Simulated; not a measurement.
The cost of calculations on Sr7Ti8TaO24

The system is a supercell of composition Sr7Ti8TaO24 with a charge of +3 per cell. A run at the HSE06 level (40 atoms, 1×1×1 shifted k mesh) finished in 78 s, on 7 threads of an Arm Neoverse V2. Every run below took under five minutes.

Cell: 40 atoms, edges of 7.783 Å, angles of 90°, 11.79 Å³ per atom. Single point with forces, populations and analysis of states, computed with an electronic-structure code. Settings: plane waves to 420 eV with PAW; a 1×1×1 shifted k mesh; no spin polarisation; symmetry off. HSE06 took 78 s on 7 threads of an Arm Neoverse V2. Result: gap 4.03 eV, largest force 0.311 eV/Å.

Starting cell: 40 atoms, edges of 7.783 Å, angles of 90°, 11.79 Å³ per atom. Its atoms' positions may differ from those above. Relaxation of the atoms, run with an electronic-structure code. Further output: populations. Settings: plane waves to 420 eV with PAW; a 1×1×1 shifted k mesh; no spin polarisation; symmetry off. PBEsol took 39 s on 7 threads of an Arm Neoverse V2. Result: gap 2.44 eV.

The HSE06 run was launched with:
    dft run in.yaml --threads 7 --pin off --max-ram 13300MiB --runs-dir r --events-out ev --progress --plain

Each time is the wall time of a single run on a host shared with other jobs, which makes it rough. The program was a development build of December 2026, and later builds may differ in speed. Gaps lie between the cell's highest filled and lowest empty level on the k mesh. The 1×1×1 mesh is coarse, and a denser one would cost more. Results belong to these settings; their convergence is not shown here.
